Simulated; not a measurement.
# Timings for CH6NSb: HF and r²SCAN

CH6NSb (SMILES C[NH2+][SbH-]) has 9 atoms, and is taken here as neutral and with spin multiplicity 1. A run at the r²SCAN-D4/def2-SVP level (84 basis functions) needed 1.7 s, on 1 thread of an Intel Xeon Platinum 8375C (Ice Lake). Every run below took under ten seconds.

Neighbour distances include: Sb–N 2.45 Å, C–N 1.45 Å, Sb–H 1.76 Å, N–H 1.01 Å. Single points, run with an electronic-structure code. Hardware for each run: 1 thread of an Intel Xeon Platinum 8375C (Ice Lake).

| Method | Basis | Energy (hartree) | HOMO–LUMO gap (eV) | Wall time | Notes |
| --- | --- | --- | --- | --- | --- |
| r²SCAN-D4 | def2-SVP (84 functions) | −336.62924 | 1.22 | 1.7 s | no search from other starts; core potential |
| HF | STO-3G (43 functions) | −6345.92404 | – | 0.46 s |  |

No ratio is drawn from the two times, since the runs differ in settings.

The r²SCAN-D4/def2-SVP run was launched with `dft run input.yaml --threads 1 --pin off --max-ram 2610MiB --events-out events.jsonl --progress --plain --runs-dir runs`.

Each time is the wall time of a single run on a shared host, where other jobs can slow it. The program was a development build of December 2026, and later builds may differ in speed. Unless noted, its times include a search for a lower state from other starts. Results belong to these settings; their convergence is not shown here.
